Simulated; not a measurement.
# What PBE and HSE06 cost for Zn12Al12N12O12

The system is an interface cell of composition Zn12Al12N12O12. A run at the HSE06 level (48 atoms, 4×3×1 k mesh) finished in 90 s, on 8 threads of an Intel Xeon 6975P-C (Granite Rapids), building on an earlier run. Every run below took under five minutes.

Cell: 48 atoms, edges of 3.110, 4.980 and 33.716 Å, angles of 90°. Single points, computed with an electronic-structure code. Settings: no spin polarisation.
- PBE (plane waves to 420 eV with PAW; 6×4×1 mesh): 40 s on 4 threads of an Intel Xeon at 2.7 GHz; gap 1.22 eV
- r²SCAN (plane waves to 500 eV with PAW; 6×4×1 mesh): 69 s on 4 threads of an Intel Xeon at 2.7 GHz; gap 1.57 eV
- HSE06 (plane waves to 420 eV with PAW; 4×3×1 mesh; started from an earlier run): 90 s on 8 threads of an Intel Xeon 6975P-C (Granite Rapids); gap 2.43 eV

No ratio to PBE is drawn for r²SCAN or HSE06, since the runs differ in hardware or settings.

Another structure of this composition: 48 atoms, edges of 5.169, 3.230 and 32.627 Å, angles of 90°. Single points with forces, populations and analysis of states, run with an electronic-structure code. Settings: a 3×4×1 k mesh; no spin polarisation. Each run used one NVIDIA H100 GPU and 4 threads of an AMD EPYC 7R13 (Zen 3).
- r²SCAN (plane waves to 500 eV with PAW): 18 s; gap 1.55 eV, largest force 0.169 eV/Å
- HSE06 (plane waves to 420 eV with PAW; also fields on a grid): 67 s; gap 2.50 eV, largest force 0.240 eV/Å

No ratio is drawn from the two times, since the runs differ in settings.

The HSE06 (CPU) run was launched with `dft run input.yaml --threads 8 --pin off --max-ram 23552MiB --backend cpu --events-out ev --progress --plain --runs-dir out`.

Each time is the wall time of a single run on a shared host, where other jobs can slow it. Other jobs may have used the GPU too. The times of the program are those of a development build of December 2026. Gaps lie between the cell's highest filled and lowest empty level on the k mesh. The results hold for the settings shown, and need not be converged.
